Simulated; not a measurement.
# How long does CCSD(T) take for C4H11PS?

C4H11PS (SMILES CCP(C)(C)=S) has 17 atoms, and is taken here as neutral and with spin multiplicity 1. A run at the CCSD(T)/def2-SVP level (147 basis functions) finished in 27 s, on 4 threads of an Arm Neoverse V1. Every run below took under a minute.

Neighbour distances: P–S 1.95 Å, C–P 1.83 to 1.84 Å, C–C 1.52 Å, C–H 1.10 to 1.11 Å. Single points, run with an electronic-structure code. Hardware for each run: 4 threads of an Arm Neoverse V1.
- MP2 (def2-TZVPP, 362 functions; 14 frozen orbitals): 10 s; energy −897.32470 hartree, correlation energy −1.04561 hartree
- CCSD(T) (def2-SVP, 147 functions; 14 frozen orbitals): 27 s; energy −896.77880 hartree, correlation energy −0.94120 hartree

No ratio is drawn from the two times, since the runs differ in settings.

Another geometry was used too. Neighbour distances: P–S 1.94 Å, C–P 1.84 to 1.85 Å, C–C 1.52 Å, C–H 1.09 Å. Single point, run with an electronic-structure code. Settings: def2-SVP (147 functions); no search from other starts. r²SCAN-D4 took 2.1 s on 4 threads of an Arm Neoverse V1. Result: energy −898.13643 hartree.

The CCSD(T)/def2-SVP run was launched with `dft run input.yaml --threads 4 --pin off --max-ram 7830MiB --events-out events.jsonl --progress --plain --runs-dir runs`.

Each time is the wall time of a single run on a shared host, where other jobs can slow it. The times of the program are those of a development build of December 2026. Unless noted, its times include a search for a lower state from other starts. Results belong to these settings; their convergence is not shown here.
